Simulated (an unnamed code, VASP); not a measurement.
# The cost of calculations on Hf9Ti8N8O21

The system is an interface cell of composition Hf9Ti8N8O21. A relaxation of the atoms at the r²SCAN+rVV10 level (46 atoms, 9×9×1 k mesh) took 46 s in the unnamed code, on one NVIDIA H100 GPU and 4 threads of an AMD EPYC 7R13 (Zen 3).

Starting cell: 46 atoms, edges of 6.182, 6.182 and 26.205 Å, angles of 90°, 90° and 120°. Relaxation of the atoms, run with the unnamed code. Settings: plane waves to 500 eV with PAW (an earlier set); a 9×9×1 k mesh; no spin polarisation. r²SCAN+rVV10 took 46 s on one NVIDIA H100 GPU and 4 threads of an AMD EPYC 7R13 (Zen 3). Result: no gap.

Another structure of this composition: 46 atoms, edges of 6.244, 6.244 and 26.310 Å, angles of 90°, 90° and 120°. Single point with forces and stress, computed with VASP 6.6.1. Settings: plane waves to 520 eV with PAW (Hf_pv, N, O, Ti_sv); a 4×4×1 k mesh; no spin polarisation; PBE. Result: no gap, largest force 0.180 eV/Å.

Each time is the wall time of a single run on a shared host, where other jobs can slow it. Other jobs may have used the GPU too. The unnamed code was a development build of December 2026, and later builds may differ in speed. Results belong to these settings; their convergence is not shown here.
